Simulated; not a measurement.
# Timings for Ta2NbOs: PBE and r²SCAN

The system is a crystal of composition Ta2NbOs. A relaxation of cell and atoms at the r²SCAN level (4 atoms, 12×12×12 k mesh) finished in 47 s, on 1 thread of an Intel Xeon Platinum 8488C (Sapphire Rapids). Every run below took under five minutes.

Starting cell: 4 atoms, space group Fm-3m, edges of 4.560 Å, angles of 60°, 16.77 Å³ per atom. Relaxations of cell and atoms, run with an electronic-structure code. Settings: a 12×12×12 k mesh; no spin polarisation.
- PBE (plane waves to 420 eV with PAW): 60 s on 1 thread of an Arm Neoverse N1; relaxed volume 16.89 Å³/atom, no gap
- r²SCAN (plane waves to 500 eV with PAW): 47 s on 1 thread of an Intel Xeon Platinum 8488C (Sapphire Rapids); relaxed volume 16.66 Å³/atom, no gap

No ratio is drawn from the two times, since the runs differ in hardware and settings.

The r²SCAN run was launched with `dft run input.yaml --threads 1 --pin off --max-ram 2560MiB --backend cpu --events-out ev --progress --plain --runs-dir out`.

Times are wall-clock times, each measured once on a host shared with other jobs, which makes it rough. The program was a development build of December 2026, and later builds may differ in speed. Results belong to these settings; their convergence is not shown here.
